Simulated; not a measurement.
Timings for Mg9Se9: PBE, RPA@PBE and more

Mg9Se9 has 18 atoms, and is taken here as neutral and with spin multiplicity 1. A run at the RPA@PBE/def2-SVP level (450 basis functions) needed 20 s, on one NVIDIA H100 GPU and 2 threads of an AMD EPYC 7R13 (Zen 3), building on an earlier run. Every run below took under a minute.

Neighbour distances: Se–Se 2.42 Å, Mg–Se 2.43 to 2.92 Å, Mg–Mg 2.81 to 3.47 Å. Single points, run with an electronic-structure code. Settings: no search from other starts.

Method     Basis                     Energy (hartree)  Correlation energy (hartree)  HOMO–LUMO gap (eV)  Dipole (D)  Wall time  Hardware                                            Notes
BLYP-D4    def2-SVP (450 functions)  −23412.91725      –                             0.98                –           8.0 s      1 × NVIDIA H100 + 2 threads, AMD EPYC 7R13 (Zen 3)  density fitting; started from an earlier run
PBE-D4     def2-SVP (450 functions)  −23408.21615      –                             1.04                6.84        8.5 s      1 × NVIDIA H100 + 2 threads, AMD EPYC 7R13 (Zen 3)  density fitting; started from an earlier run; also forces
r²SCAN-D4  def2-SVP (450 functions)  −23412.29971      –                             1.25                –           9.0 s      1 × NVIDIA H100 + 2 threads, AMD EPYC 7R13 (Zen 3)  density fitting; started from an earlier run
HF         STO-3G (243 functions)    −23137.41700      –                             8.68                –           30 s       2 threads, AMD EPYC 7R13 (Zen 3)
PBE0-D4    def2-SVP (450 functions)  −23409.09086      –                             2.60                –           12 s       1 × NVIDIA H100 + 2 threads, AMD EPYC 7R13 (Zen 3)  density fitting; started from an earlier run
MP2        def2-SVP (450 functions)  −23395.34055      −2.47977                      –                   –           14 s       1 × NVIDIA H100 + 2 threads, AMD EPYC 7R13 (Zen 3)  90 frozen orbitals; started from an earlier run
RPA@PBE    def2-SVP (450 functions)  −23396.27487      −3.61007                      –                   –           20 s       1 × NVIDIA H100 + 2 threads, AMD EPYC 7R13 (Zen 3)  90 frozen orbitals; started from an earlier run

No ratio to PBE-D4/def2-SVP is drawn for the higher levels, since the runs differ in settings.

The RPA@PBE/def2-SVP run was launched with:
    dft run in.yaml --threads 2 --pin off --events-out ev --progress --plain --max-ram 22528MiB --backend cuda --devices 0, --max-vram 18GiB

Each time is the wall time of a single run on a shared host, where other jobs can slow it. Other jobs may have used the GPU too. The times of the program are those of a development build of December 2026. The results hold for the settings shown, and need not be converged.
